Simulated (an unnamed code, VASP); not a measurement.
# How long does r²SCAN take for SrPb2Se3?

The system is a crystal of composition SrPb2Se3. A relaxation of cell and atoms at the r²SCAN+rVV10 level (6 atoms, 6×6×2 k mesh) took 41 s in the unnamed code, on 2 threads of an Arm Neoverse V2.

Starting cell: 6 atoms, space group P-3m1, edges of 4.345, 4.345 and 10.654 Å, angles of 90°, 90° and 120°, 29.03 Å³ per atom. Relaxation of cell and atoms, computed with the unnamed code. Settings: plane waves to 500 eV with PAW; a 6×6×2 k mesh; no spin polarisation. r²SCAN+rVV10 took 41 s on 2 threads of an Arm Neoverse V2. Result: relaxed volume 29.59 Å³/atom, gap 1.29 eV.

The cell is the same as at the start above. Single point with forces, stress and fields on a grid, computed with VASP 6.6.1. Settings: plane waves to 500 eV with PAW (Pb_d, Se, Sr_sv); a 6×6×2 k mesh; no spin polarisation; PBEsol, with 1 MPI rank on an AMD EPYC (Zen 3). Result: gap 0.86 eV, pressure 0.1 GPa, largest force 0.020 eV/Å.

The r²SCAN+rVV10 run was launched with `dft run input.yaml --threads 2 --pin off --max-ram 2211MiB --backend cpu --events-out ev --progress --plain --runs-dir out`.

Each time is the wall time of a single run on a shared host, where other jobs can slow it. The unnamed code was a development build of December 2026, and later builds may differ in speed. Gaps are read on the k mesh, which can miss the band edges. Results belong to these settings; their convergence is not shown here.
